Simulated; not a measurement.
# SnH3O2Br: results and run times by method

SnH3O2Br has 7 atoms, and is taken here with a charge of +1 and with spin multiplicity 2. A run at the CCSD(T)/def2-TZVPP level (202 basis functions) needed 27 s, on one NVIDIA H100 GPU and 2 threads of an AMD EPYC 7R13 (Zen 3). Every run below took under five minutes.

Neighbour distances: Sn–Br 2.47 Å, Sn–O 1.94 to 1.95 Å, Sn–H 1.69 Å, O–H 0.96 Å. Single points, run with an electronic-structure code. Settings: unrestricted; core potential.

| Method | Basis | Energy (hartree) | Correlation energy (hartree) | Wall time | Hardware | Notes |
| --- | --- | --- | --- | --- | --- | --- |
| PBE-D4 | def2-TZVPP (202 functions) | −2939.94495 | – | 30 s | 2 threads, AMD EPYC 7R13 (Zen 3) |  |
| r²SCAN-D4 | def2-TZVPP (202 functions) | −2940.47481 | – | 70 s | 2 threads, AMD EPYC 7R13 (Zen 3) |  |
| B3LYP-D4 | def2-TZVPP (202 functions) | −2940.57850 | – | 63 s | 2 threads, AMD EPYC 7R13 (Zen 3) |  |
| PBE0-D4 | def2-TZVPP (202 functions) | −2940.01661 | – | 38 s | 2 threads, AMD EPYC 7R13 (Zen 3) |  |
| ωB97M-V | def2-TZVPP (202 functions) | −2940.22007 | – | 95 s | 2 threads, AMD EPYC 7R13 (Zen 3) |  |
| B2PLYP | def2-TZVPP (202 functions) | −2939.77266 | – | 84 s | 2 threads, AMD EPYC 7R13 (Zen 3) | 15 frozen orbitals |
| MP2 | def2-QZVPP (375 functions) | −2938.66925 | −1.58508 | 33 s | 1 × NVIDIA H100 + 2 threads, AMD EPYC 7R13 (Zen 3) | 15 frozen orbitals |
| CCSD(T) | def2-TZVPP (202 functions) | −2938.10318 | −1.07870 | 27 s | 1 × NVIDIA H100 + 2 threads, AMD EPYC 7R13 (Zen 3) | 15 frozen orbitals |

No ratio to PBE-D4/def2-TZVPP is drawn for the higher levels, because of different hardware or settings or searches for a lower state. The T1 diagnostic reaches 0.062, so coupled cluster is less dependable here than usual.

The CCSD(T)/def2-TZVPP run was launched with `dft run in.yaml --threads 2 --pin off --events-out ev --progress --plain --max-ram 22528MiB --backend cuda --devices 0, --max-vram 18GiB`.

Times are wall-clock times, each measured once on a shared host, where other jobs can slow it. Other jobs may have used the GPU too. The program was a development build of December 2026, and later builds may differ in speed. Unless noted, its times include a search for a lower state from other starts. The results hold for the settings shown, and need not be converged.
